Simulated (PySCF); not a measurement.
# C7H10: results and run times by method

C7H10 (SMILES C#CC1CCCC1) has 17 atoms, and is taken here as neutral and with spin multiplicity 1. A TDDFT calculation at the PBE0/def2-SVPD level (220 basis functions) took 41 s in PySCF, on 1 thread of an Arm Neoverse V1.

Neighbour distances: C–C 1.20 to 1.55 Å, C–H 1.05 to 1.10 Å. TDDFT calculations with polarisability, run with PySCF 2.14.0 (with in-house routines). Settings: density fitting. Each one ran with 1 thread of an Arm Neoverse V1.
- PBE (ANO-RCC-VDZP, 148 functions; 1 singlet and 5 triplets; Tamm–Dancoff): 80 s; lowest singlet excitation 5.77 eV, HOMO–LUMO gap 5.75 eV
- PBE0 (def2-SVPD, 220 functions; 6 singlets and 2 triplets; also fields on a grid): 41 s; lowest singlet excitation 6.66 eV, HOMO–LUMO gap 8.15 eV

No cost ratio is given, since the runs differ in settings.

Times are wall-clock times, each measured once on a shared host, where other jobs can slow it. Results belong to these settings; their convergence is not shown here.
